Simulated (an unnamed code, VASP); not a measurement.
# HgF: results and run times by method

The system is a crystal of composition HgF. A relaxation of cell and atoms at the r²SCAN+rVV10 level (4 atoms, 6×6×8 k mesh) finished in 73 s in the unnamed code, on 2 threads of an Arm Neoverse V2.

Starting cell: 4 atoms, space group Cmcm, edges of 5.570, 5.570 and 3.293 Å, angles of 90°, 90° and 139.8°, 16.47 Å³ per atom. Relaxation of cell and atoms, computed with the unnamed code. Settings: plane waves to 500 eV with PAW; a 6×6×8 k mesh; no spin polarisation. r²SCAN+rVV10 took 73 s on 2 threads of an Arm Neoverse V2. Result: relaxed volume 16.17 Å³/atom, no gap.

Another cell: 4 atoms, space group Cmcm, edges of 5.556, 5.556 and 3.521 Å, angles of 90°, 90° and 138°, 18.17 Å³ per atom. Single point with forces, stress and fields on a grid, computed with VASP 6.6.1. Settings: plane waves to 600 eV with PAW (F, Hg_sv_GW); a 6×6×4 k mesh; no spin polarisation; PBE. Result: no gap, pressure −0.2 GPa, largest force 0.028 eV/Å.

The r²SCAN+rVV10 run was launched with `dft run input.yaml --threads 2 --pin off --max-ram 2211MiB --backend cpu --events-out ev --progress --plain --runs-dir out`.

Times are wall-clock times, each measured once on a shared host, where other jobs can slow it. The unnamed code was a development build of December 2026, and later builds may differ in speed. Results belong to these settings; their convergence is not shown here.
